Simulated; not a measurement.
Timings for CH4Al2O: PBE, CCSD(T) and more

CH4Al2O has 8 atoms, and is taken here as neutral and with spin multiplicity 1. A run at the CCSD(T)/def2-TZVPP level (202 basis functions) took 58 s, on 2 threads of an Arm Neoverse V2. Every run below took under a minute.

Neighbour distances include: Al–Al 2.84 Å, Al–O 1.90 Å, Al–C 2.13 Å, C–O 1.49 Å. Single points, computed with an electronic-structure code. Settings: def2-TZVPP (202 functions). Hardware for each run: 2 threads of an Arm Neoverse V2.

Method     Energy (hartree)  Correlation energy (hartree)  HOMO–LUMO gap (eV)  Wall time  Notes
PBE-D4     −600.19004        –                             –                   3.4 s
r²SCAN-D4  −600.46738        –                             –                   7.0 s
B3LYP-D4   −600.64976        –                             –                   3.3 s
PBE0-D4    −600.23606        –                             2.74                3.6 s
ωB97M-V    −600.51410        –                             –                   12 s
CCSD(T)    −599.49995        −0.61278                      –                   58 s       12 frozen orbitals

With matching settings and hardware, r²SCAN-D4 took about 2.1 times as long as PBE-D4, ωB97M-V about 3.6 times and CCSD(T) about 17 times.

The CCSD(T) run was launched with:
    dft run in.yaml --threads 2 --pin off --events-out ev --progress --plain --max-ram 4352MiB

Each time is the wall time of a single run on a shared host, where other jobs can slow it. The program was a development build of December 2026, and later builds may differ in speed. Unless noted, its times include a search for a lower state from other starts. Results belong to these settings; their convergence is not shown here.
